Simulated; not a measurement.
# C5H6S: results and run times by method

C5H6S has 12 atoms, and is taken here with a charge of +1 and with spin multiplicity 2. A run at the CCSD(T)/cc-pVDZ level (118 basis functions) took 6.3 min, on 1 thread of an Arm Neoverse V2. Every run below took under ten minutes.

Neighbour distances: C–S 1.70 to 1.71 Å, C–C 1.36 to 1.49 Å, C–H 1.08 to 1.09 Å. Single points, computed with an electronic-structure code. Settings: cc-pVDZ (118 functions); unrestricted. Hardware for each run: 1 thread of an Arm Neoverse V2.

| Method | Energy (hartree) | Correlation energy (hartree) | Wall time | Notes |
| --- | --- | --- | --- | --- |
| PBE | −591.59437 | – | 23 s |  |
| SVWN5 | −588.84473 | – | 13 s |  |
| r²SCAN | −591.88437 | – | 54 s |  |
| HF | −590.09120 | – | 22 s |  |
| B3LYP | −592.03617 | – | 44 s |  |
| PBE0 | −591.65220 | – | 44 s |  |
| ωB97M-V | −591.90733 | – | 4.4 min |  |
| B2PLYP | −591.66258 | – | 44 s | 10 frozen orbitals |
| MP2 | −590.84131 | −0.75011 | 20 s | 10 frozen orbitals |
| CCSD(T) | −590.93429 | −0.84309 | 6.3 min | 10 frozen orbitals |

No ratio to PBE is drawn for the higher levels, because of different settings or searches for a lower state. MP2 gives 89 % of the correlation energy of CCSD(T).

The CCSD(T) run was launched with `dft run molecule.yaml --threads 1 --pin off --max-ram 3480MiB --events-out events.jsonl --progress --plain --runs-dir runs`.

Each time is the wall time of a single run on a shared host, where other jobs can slow it. The program was a development build of December 2026, and later builds may differ in speed. Unless noted, its times include a search for a lower state from other starts. The results hold for the settings shown, and need not be converged.
